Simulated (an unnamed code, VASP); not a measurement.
The cost of calculations on Cu4Ga4As4I4

The system is an interface cell of composition Cu4Ga4As4I4. A run at the HSE06 level (16 atoms, 4×4×1 k mesh) took 2.7 min in the unnamed code, on 4 threads of an Intel Xeon 6975P-C (Granite Rapids).

Cell: 16 atoms, edges of 4.297, 6.078 and 16.537 Å, angles of 90°. Single points, run with the unnamed code. Settings: no spin polarisation. Each run used 4 threads of an Intel Xeon 6975P-C (Granite Rapids).

Method  Basis                         k mesh  Gap (eV)  Largest force (eV/Å)  Wall time  Notes
r²SCAN  PAW (an earlier set), 500 eV  6×4×2   0.11      0.090                 57 s       also forces and fields on a grid
HSE06   PAW (an earlier set), 420 eV  4×4×1   0.73      –                     2.7 min

No ratio is drawn from the two times, since the runs differ in settings.

The cell is the same as above. Single point with forces and stress, run with VASP 6.6.1. Settings: plane waves to 520 eV with PAW (As, Cu, Ga_d, I); a 6×4×2 k mesh; no spin polarisation. PBE result: gap 0.06 eV, largest force 0.012 eV/Å.

The HSE06 run was launched with:
    dft run input.yaml --threads 4 --pin off --max-ram 12288MiB --backend cpu --events-out ev --progress --plain --runs-dir out

Each time is the wall time of a single run on a host shared with other jobs, which makes it rough. The times of the unnamed code are those of a development build of December 2026. Gaps lie between the cell's highest filled and lowest empty level on the k mesh. The results hold for the settings shown, and need not be converged.
